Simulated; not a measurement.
VTe2: results and run times by method

VTe2 has 3 atoms, and is taken here with a charge of −1 and with spin multiplicity 3, which need not be its ground state. A run at the PBE0-D4/def2-TZVPD level (166 basis functions) took 19 s, on 4 threads of an Arm Neoverse V1. Every run below took under a minute.

Neighbour distances: Te–Te 2.76 Å, V–Te 2.57 Å. Single points, run with an electronic-structure code. Settings: def2-TZVPD (166 functions); unrestricted; no search from other starts; core potential. Each run used 4 threads of an Arm Neoverse V1.

Method     Energy (hartree)  Wall time  Notes
PBE-D4     −1479.90319       9.5 s      started from an earlier run
r²SCAN-D4  −1480.31651       24 s       started from an earlier run
PBE0-D4    −1479.94922       19 s

No ratio to PBE-D4 is drawn for r²SCAN-D4 or PBE0-D4, because of different settings or a start from an earlier run. The highest filled level lies above zero in at least one run, where the extra charge is then held only by the finite basis. ⟨S²⟩ of the unrestricted determinant reaches 3.13, against 2.00 for a pure spin state.

The PBE0-D4 run was launched with:
    dft run in.yaml --threads 4 --pin off --events-out ev --progress --plain --max-ram 3916MiB

Times are wall-clock times, each measured once on a host shared with other jobs, which makes it rough. The times of the program are those of a development build of December 2026. The results hold for the settings shown, and need not be converged.
